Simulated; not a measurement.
# How long does B3LYP take for B4Bi2?

B4Bi2 has 6 atoms, and is taken here as neutral and with spin multiplicity 1. A geometry optimisation at the B3LYP-D4/def2-TZVPP level (224 basis functions) finished in 50 s, on 4 threads of an Arm Neoverse V1. Every run below took under five minutes.

Neighbour distances at the start: B–Bi 2.26 to 2.41 Å, B–B 1.59 to 1.95 Å. Geometry optimisations, run with an electronic-structure code. Settings: core potential.
- PBE-D4 (def2-SVP, 108 functions): 6.4 s on 4 threads of an Intel Xeon 6975P-C (Granite Rapids); energy −528.37903 hartree, dipole 2.01 D
- r²SCAN-D4 (def2-TZVPP, 224 functions): 61 s on 4 threads of an Arm Neoverse V1; energy −528.71034 hartree, dipole 1.86 D
- HF (def2-SVP, 108 functions): 7.6 s on 4 threads of an Intel Xeon 6975P-C (Granite Rapids); energy −525.54640 hartree, dipole 1.57 D
- B3LYP-D4 (def2-TZVPP, 224 functions): 50 s on 4 threads of an Arm Neoverse V1; energy −528.71802 hartree, dipole 1.77 D
- PBE0-D4 (def2-TZVPP, 224 functions): 30 s on 4 threads of an Intel Xeon Platinum 8488C (Sapphire Rapids); energy −528.44621 hartree, dipole 1.87 D

No ratio to PBE-D4/def2-SVP is drawn for r²SCAN-D4/def2-TZVPP, B3LYP-D4/def2-TZVPP or PBE0-D4/def2-TZVPP, since the runs differ in hardware and settings.

The B3LYP-D4/def2-TZVPP run was launched with `dft run input.yaml --threads 4 --pin off --max-ram 10240MiB --backend cpu --events-out ev --progress --plain --runs-dir out`.

Each time is the wall time of a single run on a shared host, where other jobs can slow it. The program was a development build of December 2026, and later builds may differ in speed. Unless noted, its times include a search for a lower state from other starts. The results hold for the settings shown, and need not be converged.
